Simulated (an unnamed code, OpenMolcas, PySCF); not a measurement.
# What PBE0-DH cost for C4H8

C4H8 has 12 atoms, and is taken here with a charge of −1 and with spin multiplicity 2. A run at the PBE0-DH/cc-pVTZ level (232 basis functions) finished in 28 s in the unnamed code, on 4 threads of an Arm Neoverse V1.

Neighbour distances: C–C 1.32 to 1.50 Å, C–H 1.08 to 1.09 Å. Single point, computed with OpenMolcas 26.06. Settings: 6-31G* (72 functions); restricted open-shell; CCSD(T) (4 frozen orbitals). Result: energy −156.54137 hartree.

Another geometry was used too. Neighbour distances: C–C 1.34 to 1.49 Å, C–H 1.10 Å. Single point, run with PySCF 2.14.0 (with in-house routines). Settings: ma-def2-TZVP (188 functions); unrestricted; density fitting; PBE0-D3(BJ). Result: energy −157.05130 hartree.

The highest filled level lies above zero in at least one run, where the extra charge is then held only by the finite basis.

Another geometry was used too. Neighbour distances: C–C 1.33 to 1.49 Å, C–H 1.09 Å. Single point with forces, computed with the unnamed code. Settings: cc-pVTZ (232 functions); unrestricted; no search from other starts. PBE0-DH (4 frozen orbitals) took 28 s on 4 threads of an Arm Neoverse V1. Result: energy −156.97974 hartree.

The PBE0-DH/cc-pVTZ run was launched with `dft run in.yaml --threads 4 --pin off --events-out ev --progress --plain --max-ram 10444MiB`.

Times are wall-clock times, each measured once on a shared host, where other jobs can slow it. The times of the unnamed code are those of a development build of December 2026. Results belong to these settings; their convergence is not shown here.
